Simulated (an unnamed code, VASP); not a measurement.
What HSE06 cost for Ge8Si16

The system is an interface cell of composition Ge8Si16. A run at the HSE06 level (24 atoms, 4×3×1 k mesh) finished in 77 s in the unnamed code, on one NVIDIA H100 GPU and 2 threads of an AMD EPYC 7R13 (Zen 3).

Cell: 24 atoms, edges of 3.842, 5.433 and 23.609 Å, angles of 90°. Single point with forces, populations, fields on a grid and analysis of states, computed with the unnamed code. Settings: plane waves to 420 eV with PAW; a 4×3×1 k mesh; no spin polarisation. HSE06 took 77 s on one NVIDIA H100 GPU and 2 threads of an AMD EPYC 7R13 (Zen 3). Result: gap 0.39 eV, largest force 0.203 eV/Å.

The cell is the same as above. Single point with forces and stress, run with VASP 6.6.1. Settings: plane waves to 410 eV with PAW (Ge_d, Si); a 6×4×1 k mesh; no spin polarisation. PBEsol result: gap 0.02 eV, largest force 0.012 eV/Å.

The HSE06 run was launched with:
    dft run in.yaml --threads 2 --pin off --max-ram 30400MiB --runs-dir r --events-out ev --progress --plain --backend cuda --devices 0, --max-vram 18GiB

Times are wall-clock times, each measured once on a host shared with other jobs, which makes it rough. Other jobs may have used the GPU too. The unnamed code was a development build of December 2026, and later builds may differ in speed. Gaps lie between the cell's highest filled and lowest empty level on the k mesh. Results belong to these settings; their convergence is not shown here.
